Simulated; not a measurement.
# BSiH2: results and run times by method

BSiH2 has 4 atoms, and is taken here as neutral and with spin multiplicity 2. A run at the CCSD(T)/def2-TZVPP level (101 basis functions) took 13 s, on 1 thread of an Intel Xeon at 2.5 GHz (Skylake/Cascade Lake). Every run below took under a minute.

Neighbour distances: B–Si 1.85 Å, Si–H 1.75 Å, B–H 1.18 to 1.33 Å. Single points, run with an electronic-structure code. Settings: unrestricted. Hardware for each run: 1 thread of an Intel Xeon at 2.5 GHz (Skylake/Cascade Lake).

| Method | Basis | Energy (hartree) | Correlation energy (hartree) | Dipole (D) | Wall time | Notes |
| --- | --- | --- | --- | --- | --- | --- |
| PBE0 | def2-TZVPD (98 functions) | −315.28172 | – | 0.14 | 5.7 s | also forces |
| CCSD(T) | def2-TZVPP (101 functions) | −314.92070 | −0.23381 | – | 13 s | 6 frozen orbitals |

No ratio is drawn from the two times, since the runs differ in settings.

The CCSD(T)/def2-TZVPP run was launched with `dft run input.yaml --threads 1 --pin off --max-ram 2610MiB --events-out events.jsonl --progress --plain --runs-dir runs`.

Times are wall-clock times, each measured once on a host shared with other jobs, which makes it rough. The program was a development build of December 2026, and later builds may differ in speed. Unless noted, its times include a search for a lower state from other starts. The results hold for the settings shown, and need not be converged.
